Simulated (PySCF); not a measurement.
# What M06-L and ωB97X cost for C2H3FLi

C2H3FLi has 7 atoms, and is taken here with a charge of +1 and with spin multiplicity 1. A run at the ωB97X-D3(BJ)/def2-TZVP level (125 basis functions) took 2.1 s in PySCF, on 1 thread of an Arm Neoverse V2. Every run below took under ten seconds.

Neighbour distances: C–F 1.41 Å, C–C 1.31 Å, Li–F 1.74 Å, C–H 1.09 Å. Single points, computed with PySCF 2.14.0 (with in-house routines). Settings: density fitting. Each run used 1 thread of an Arm Neoverse V2.

| Method | Basis | Energy (hartree) | HOMO–LUMO gap (eV) | Wall time |
| --- | --- | --- | --- | --- |
| M06-L | def2-SV(P) (57 functions) | −184.99011 | 5.22 | 2.4 s |
| ωB97X-D3(BJ) | def2-TZVP (125 functions) | −185.27253 | 10.71 | 2.1 s |

No cost ratio is given, since the runs differ in settings.

Each time is the wall time of a single run on a shared host, where other jobs can slow it. Results belong to these settings; their convergence is not shown here.
